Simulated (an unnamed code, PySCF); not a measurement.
# The cost of calculations on CH4BF2Ga

CH4BF2Ga (SMILES FB[CH2][GaH][F]) has 9 atoms, and is taken here as neutral and with spin multiplicity 1. A run at the CCSD(T)/def2-TZVPP level (228 basis functions) finished in 78 s in the unnamed code, on 4 threads of an Intel Xeon Platinum 8581C (Emerald Rapids). Every run below took under five minutes.

Neighbour distances include: Ga–F 1.76 Å, Ga–C 1.97 Å, B–F 1.33 Å, B–C 1.54 Å. Single points, computed with the unnamed code. Each run used 4 threads of an Intel Xeon Platinum 8581C (Emerald Rapids).

| Method | Basis | Energy (hartree) | Correlation energy (hartree) | HOMO–LUMO gap (eV) | Dipole (D) | Wall time | Notes |
| --- | --- | --- | --- | --- | --- | --- | --- |
| LDA | def2-TZVPP (228 functions) | −2185.15244 | – | 4.68 | – | 0.85 s |  |
| revPBE-D4 | def2-TZVPP (228 functions) | −2189.90296 | – | 4.88 | – | 1.3 s |  |
| B97M-V | def2-TZVPP (228 functions) | −2189.69161 | – | 5.31 | – | 4.5 s |  |
| r²SCAN-D4 | def2-TZVPP (228 functions) | −2189.98665 | – | 5.39 | 2.63 | 2.5 s | also forces |
| BHLYP-D4 | def2-TZVPP (228 functions) | −2189.99391 | – | 8.94 | – | 2.0 s |  |
| HSE06-D4 | def2-TZVPP (228 functions) | −2189.57944 | – | 6.21 | – | 2.1 s |  |
| PBE0-D4 | def2-TZVPP (228 functions) | −2189.59264 | – | 6.99 | – | 1.9 s |  |
| B2PLYP | def2-TZVPP (228 functions) | −2189.58856 | – | – | – | 3.3 s | 13 frozen orbitals |
| MP2 | def2-QZVPP (437 functions) | −2188.59286 | −1.31032 | – | – | 14 s | 13 frozen orbitals |
| RPA@PBE | def2-TZVPP (228 functions) | −2188.70950 | −1.55755 | – | – | 3.3 s | 13 frozen orbitals |
| CCSD(T) | def2-TZVPP (228 functions) | −2188.27874 | −1.04897 | – | – | 78 s | 13 frozen orbitals |

On like hardware and at like settings, B2PLYP/def2-TZVPP took about 2.5 times as long as revPBE-D4/def2-TZVPP, RPA@PBE/def2-TZVPP about 2.5 times and CCSD(T)/def2-TZVPP about 60 times. No ratio to revPBE-D4/def2-TZVPP is drawn for r²SCAN-D4/def2-TZVPP or MP2/def2-QZVPP, since the runs differ in settings.

Another geometry was used too. Neighbour distances include: Ga–F 1.76 Å, Ga–C 2.07 Å, B–F 1.35 Å, B–C 1.54 Å. Single points with forces, run with PySCF 2.14.0. Each one ran with 1 thread of an Intel Xeon at 2.5 GHz (Skylake/Cascade Lake).

| Method | Basis | Energy (hartree) | HOMO–LUMO gap (eV) | Dipole (D) |
| --- | --- | --- | --- | --- |
| SVWN5 | pcseg-1 (103 functions) | −2184.79621 | 4.86 | 2.43 |
| HF | def2-SVP (108 functions) | −2186.64417 | 13.13 | 3.09 |
| PBE0 | def2-SVP (108 functions) | −2189.01044 | 7.20 | 2.51 |

The CCSD(T)/def2-TZVPP run was launched with `dft run in.yaml --threads 4 --pin off --events-out ev --progress --plain --max-ram 10444MiB`.

Each time is the wall time of a single run on a host shared with other jobs, which makes it rough. The times of the unnamed code are those of a development build of December 2026. Unless noted, its times include a search for a lower state from other starts. Results belong to these settings; their convergence is not shown here.
